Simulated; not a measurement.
# What PBE and HSE06 cost for Hf32O63

The system is a supercell of composition Hf32O63 with a charge of +1 per cell. A run at the HSE06 level (95 atoms, 1×1×1 k mesh) took 77 s, on one NVIDIA H100 GPU and 4 threads of an AMD EPYC 7R13 (Zen 3), building on an earlier run. Every run below took under ten minutes.

Cell: 95 atoms, edges of 10.589, 11.438 and 10.203 Å, angles of 90°, 90° and 62.4°, 11.53 Å³ per atom. Single points with forces, computed with an electronic-structure code. Settings: spin-polarised; total moment held. Each run used one NVIDIA H100 GPU and 4 threads of an AMD EPYC 7R13 (Zen 3).
- PBE (plane waves to 420 eV with PAW (an earlier set); 2×2×2 shifted mesh; started from an earlier run; also populations, field gradients and analysis of states): 39 s; gap 1.10 eV, largest force 0.040 eV/Å, net moment 1.00 μB
- r²SCAN (plane waves to 500 eV with PAW (an earlier set); 1×1×1 mesh): 6.7 s; gap 1.42 eV, largest force 0.144 eV/Å, net moment 1.00 μB
- HSE06 (plane waves to 420 eV with PAW (an earlier set); 1×1×1 mesh; started from an earlier run; also populations, field gradients and analysis of states): 77 s; gap 2.00 eV, largest force 0.225 eV/Å, net moment 1.00 μB

No ratio to PBE is drawn for r²SCAN or HSE06, since the runs differ in settings.

Another structure of this composition, at the start: 95 atoms, edges of 10.192, 10.353 and 10.541 Å, angles of 90°, 99.6° and 90°, 11.54 Å³ per atom. Relaxation of the atoms, run with an electronic-structure code. Further output: populations and analysis of states. Settings: plane waves to 420 eV with PAW; a 1×1×1 shifted k mesh; spin-polarised; symmetry off. HSE06 took 5.6 min on one NVIDIA GB300 GPU and 8 threads of an Arm Neoverse V2. Result: gap 2.14 eV, net moment 1.00 μB.

The HSE06 (relaxation) run was launched with `dft run in.yaml --threads 8 --pin off --max-ram 76000MiB --runs-dir r --events-out ev --progress --plain --backend cuda --devices 0,`.

Times are wall-clock times, each measured once on a shared host, where other jobs can slow it. Other jobs may have used the GPU too. The times of the program are those of a development build of December 2026. With spin, its times can include a search for a lower state. Gaps lie between the cell's highest filled and lowest empty level on the k mesh. The results hold for the settings shown, and need not be converged.
